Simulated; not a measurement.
# How long does CCSD(T) take for CHOS2?

CHOS2 has 5 atoms, and is taken here with a charge of +1 and with spin multiplicity 1. A run at the CCSD(T)/def2-TZVPP level (160 basis functions) took 26 s, on 2 threads of an Arm Neoverse V2. Every run below took under a minute.

Neighbour distances: S–O 1.44 Å, C–S 1.58 to 1.61 Å, S–H 1.37 Å. Single points, run with an electronic-structure code. Settings: def2-TZVPP (160 functions). Each one ran with 2 threads of an Arm Neoverse V2.
- PBE-D4: 1.4 s; energy −909.52748 hartree
- r²SCAN-D4: 3.4 s; energy −909.86371 hartree
- B3LYP-D4: 2.0 s; energy −910.00638 hartree
- PBE0-D4: 1.9 s; energy −909.56614 hartree, HOMO–LUMO gap 3.90 eV
- ωB97M-V: 6.5 s; energy −909.89018 hartree
- CCSD(T) (12 frozen orbitals): 26 s; energy −908.80818 hartree, correlation energy −0.79207 hartree

With matching settings and hardware, r²SCAN-D4 took about 2.4 times as long as PBE-D4, ωB97M-V about 4.7 times and CCSD(T) about 18 times.

The CCSD(T) run was launched with `dft run in.yaml --threads 2 --pin off --events-out ev --progress --plain --max-ram 4352MiB`.

Times are wall-clock times, each measured once on a host shared with other jobs, which makes it rough. The times of the program are those of a development build of December 2026. Unless noted, its times include a search for a lower state from other starts. Results belong to these settings; their convergence is not shown here.
